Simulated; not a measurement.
# How long does CCSD(T) take for C3H7FOSi?

C3H7FOSi (SMILES FC1([SiH3])CCO1) has 13 atoms, and is taken here as neutral and with spin multiplicity 1. A run at the CCSD(T)/def2-SVP level (123 basis functions) needed 22 s, on 2 threads of an Intel Xeon Platinum 8488C (Sapphire Rapids). Every run below took under a minute.

Neighbour distances include: Si–C 1.92 Å, C–F 1.39 Å, C–O 1.42 to 1.44 Å, C–C 1.54 Å. Single points, computed with an electronic-structure code. Each run used 2 threads of an Intel Xeon Platinum 8488C (Sapphire Rapids).

| Method | Basis | Energy (hartree) | Correlation energy (hartree) | Wall time | Notes |
| --- | --- | --- | --- | --- | --- |
| MP2 | def2-TZVPP (295 functions) | −582.09905 | −1.10577 | 13 s | 10 frozen orbitals |
| CCSD(T) | def2-SVP (123 functions) | −581.50161 | −0.95786 | 22 s | 10 frozen orbitals |

No ratio is drawn from the two times, since the runs differ in settings.

Another geometry was used too. Neighbour distances include: Si–C 1.92 Å, C–F 1.39 Å, C–O 1.42 to 1.43 Å, C–C 1.53 Å. Single point, run with an electronic-structure code. Settings: def2-SVP (123 functions); no search from other starts. r²SCAN-D4 took 1.9 s on 2 threads of an Intel Xeon Platinum 8488C (Sapphire Rapids). Result: energy −582.54722 hartree, HOMO–LUMO gap 6.59 eV.

The CCSD(T)/def2-SVP run was launched with `dft run input.yaml --threads 2 --pin off --max-ram 5220MiB --events-out events.jsonl --progress --plain --runs-dir runs`.

Times are wall-clock times, each measured once on a shared host, where other jobs can slow it. The times of the program are those of a development build of December 2026. Unless noted, its times include a search for a lower state from other starts. Results belong to these settings; their convergence is not shown here.
